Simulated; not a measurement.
# How long does RPA@PBE take for CaSi3?

CaSi3 has 4 atoms, and is taken here with a charge of −1 and with spin multiplicity 4, which need not be its ground state. A run at the RPA@PBE/def2-TZVPD level (165 basis functions) took 6.0 s, on 4 threads of an Arm Neoverse V1, building on an earlier run. Every run below took under a minute.

Neighbour distances: Ca–Si 2.76 to 2.94 Å, Si–Si 2.21 to 2.59 Å. Single points, run with an electronic-structure code. Settings: def2-TZVPD (165 functions); unrestricted; no search from other starts; started from an earlier run. Each one ran with 4 threads of an Arm Neoverse V1.

| Method | Energy (hartree) | Correlation energy (hartree) | Wall time | Notes |
| --- | --- | --- | --- | --- |
| PBE-D4 | −1545.40535 | – | 4.4 s |  |
| revPBE-D4 | −1545.79232 | – | 4.5 s |  |
| r²SCAN-D4 | −1545.93519 | – | 12 s |  |
| HSE06-D4 | −1545.48898 | – | 6.5 s |  |
| PBE0-D4 | −1545.51585 | – | 7.5 s |  |
| r²SCAN0-D4 | −1545.91730 | – | 30 s |  |
| MP2 | −1544.01503 | −0.50081 | 4.4 s | 20 frozen orbitals |
| RPA@PBE | −1544.34343 | −0.89660 | 6.0 s | 20 frozen orbitals |

No ratio to PBE-D4 is drawn for the higher levels, because of a start from an earlier run. The highest filled level lies above zero in at least one run, where the extra charge is then held only by the finite basis. ⟨S²⟩ of the unrestricted determinant reaches 4.10, against 3.75 for a pure spin state.

The RPA@PBE run was launched with `dft run in.yaml --threads 4 --pin off --events-out ev --progress --plain --max-ram 3916MiB`.

Each time is the wall time of a single run on a host shared with other jobs, which makes it rough. The times of the program are those of a development build of December 2026. Results belong to these settings; their convergence is not shown here.
